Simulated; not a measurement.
# Timings for BSn24O48: PBE, HSE06 and more

The system is a supercell of composition BSn24O48 with a charge of +2 per cell. A run at the HSE06 level (73 atoms, 1×1×1 k mesh) finished in 5.2 min, on 8 threads of an Arm Neoverse V1, building on an earlier run. Every run below took under ten minutes.

Cell: 73 atoms, edges of 9.655, 9.655 and 9.714 Å, angles of 90°, 12.40 Å³ per atom. Single points with forces, run with an electronic-structure code. Settings: a 1×1×1 k mesh; spin-polarised; total moment held. Hardware for each run: 8 threads of an Arm Neoverse V1.

| Method | Basis | Gap (eV) | Largest force (eV/Å) | Net moment (μB) | Wall time | Notes |
| --- | --- | --- | --- | --- | --- | --- |
| PBE | PAW (an earlier set), 420 eV | 0.04 | 0.020 | 1.00 | 7.9 s | started from an earlier run |
| r²SCAN | PAW (an earlier set), 500 eV | 0.06 | 0.120 | 1.00 | 35 s |  |
| HSE06 | PAW (an earlier set), 420 eV | 0.30 | 0.217 | 1.00 | 5.2 min | started from an earlier run; also populations, field gradients and analysis of states |

No ratio to PBE is drawn for r²SCAN or HSE06, since the runs differ in settings. The gap is 0.26 eV wider with HSE06 than with PBE. At one k point in this cell, the results of HSE06 may be off.

The HSE06 run was launched with `dft run input.yaml --threads 8 --pin off --max-ram 19783MiB --backend cpu --events-out ev --progress --plain --runs-dir out`.

Each time is the wall time of a single run on a host shared with other jobs, which makes it rough. The program was a development build of December 2026, and later builds may differ in speed. With spin, its times can include a search for a lower state. Gaps lie between the cell's highest filled and lowest empty level on the k mesh. The results hold for the settings shown, and need not be converged.
